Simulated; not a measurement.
Timings for C3H8BNSi: r²SCAN, CCSD(T) and more

C3H8BNSi (SMILES C#CB(N)C[SiH3]) has 14 atoms, and is taken here as neutral and with spin multiplicity 1. A run at the CCSD(T)/def2-SVP level (128 basis functions) took 19 s, on 2 threads of an Intel Xeon at 2.7 GHz. Every run below took under a minute.

Neighbour distances include: Si–C 1.89 Å, C–C 1.22 Å, B–N 1.40 Å, B–C 1.54 to 1.57 Å. Single points, computed with an electronic-structure code. Hardware for each run: 2 threads of an Intel Xeon at 2.7 GHz.

Method   Basis                       Energy (hartree)  Correlation energy (hartree)  Wall time  Notes
MP2      def2-TZVPP (309 functions)  −487.33900        −0.91299                      13 s       10 frozen orbitals
CCSD(T)  def2-SVP (128 functions)    −486.93859        −0.83626                      19 s       10 frozen orbitals

No ratio is drawn from the two times, since the runs differ in settings.

Another geometry was used too. Neighbour distances include: Si–C 1.90 Å, C–C 1.20 Å, B–N 1.39 Å, B–C 1.52 to 1.58 Å. Single point, run with an electronic-structure code. Settings: def2-SVP (128 functions); no search from other starts. r²SCAN-D4 took 1.8 s on 2 threads of an Intel Xeon at 2.7 GHz. Result: energy −487.83822 hartree.

The CCSD(T)/def2-SVP run was launched with:
    dft run input.yaml --threads 2 --pin off --max-ram 4350MiB --events-out events.jsonl --progress --plain --runs-dir runs

Each time is the wall time of a single run on a shared host, where other jobs can slow it. The program was a development build of December 2026, and later builds may differ in speed. Unless noted, its times include a search for a lower state from other starts. Results belong to these settings; their convergence is not shown here.
